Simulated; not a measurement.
# The cost of calculations on CH2SSe

CH2SSe has 5 atoms, and is taken here with a charge of −1 and with spin multiplicity 2. A run at the PBE-QIDH/def2-TZVPP level (149 basis functions) took 16 s, on 2 threads of an Arm Neoverse V1. Every run below took under a minute.

Neighbour distances: C–Se 1.76 Å, C–S 1.71 Å, S–H 1.35 Å, C–H 1.09 Å. Single point with forces, run with an electronic-structure code. Settings: cc-pVTZ-DK (135 functions); restricted open-shell. r²SCAN took 9.0 s on 2 threads of an Arm Neoverse V1. Result: energy −2868.45097 hartree.

Another geometry was used too. Neighbour distances: C–Se 1.73 Å, C–S 1.71 Å, S–H 1.44 Å, C–H 1.06 Å. The geometry need not be a minimum. Single point with forces, computed with an electronic-structure code. Settings: def2-TZVPP (149 functions); unrestricted. PBE-QIDH (15 frozen orbitals) took 16 s on 2 threads of an Arm Neoverse V1. Result: energy −2838.18799 hartree.

The PBE-QIDH/def2-TZVPP run was launched with `dft run in.yaml --threads 2 --pin off --events-out ev --progress --plain --max-ram 4352MiB`.

Each time is the wall time of a single run on a host shared with other jobs, which makes it rough. The program was a development build of December 2026, and later builds may differ in speed. Unless noted, its times include a search for a lower state from other starts. Results belong to these settings; their convergence is not shown here.
